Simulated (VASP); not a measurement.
# Ti6 at 2 levels of theory: results, times and hardware

The system is a slab of composition Ti6. A run at the r²SCAN level (6 atoms, 11×7×1 k mesh) finished in 50 min in VASP, with 1 MPI rank on an Intel Xeon Platinum 8481C (Sapphire Rapids).

Cell: 6 atoms, edges of 2.936, 4.640 and 21.932 Å, angles of 90°. Single points with forces and stress, run with VASP 6.6.1. Settings: no spin polarisation.
- PBEsol (plane waves to 400 eV with PAW (Ti_sv); 16×10×1 mesh): 14 min with 1 MPI rank on an AMD EPYC (Zen 5); no gap, largest force 0.574 eV/Å
- r²SCAN (plane waves to 440 eV with PAW (Ti_sv); 11×7×1 mesh): 50 min with 1 MPI rank on an Intel Xeon Platinum 8481C (Sapphire Rapids); no gap, largest force 0.305 eV/Å

No cost ratio is given, since the runs differ in hardware and settings. The time of r²SCAN includes a first step with PBE, which took 12 min.

Each step of the r²SCAN run was launched with `mpirun -np 1 vasp_std > vasp.out`.

Times are wall-clock times, each measured once on a shared host, where other jobs can slow it. Results belong to these settings; their convergence is not shown here.
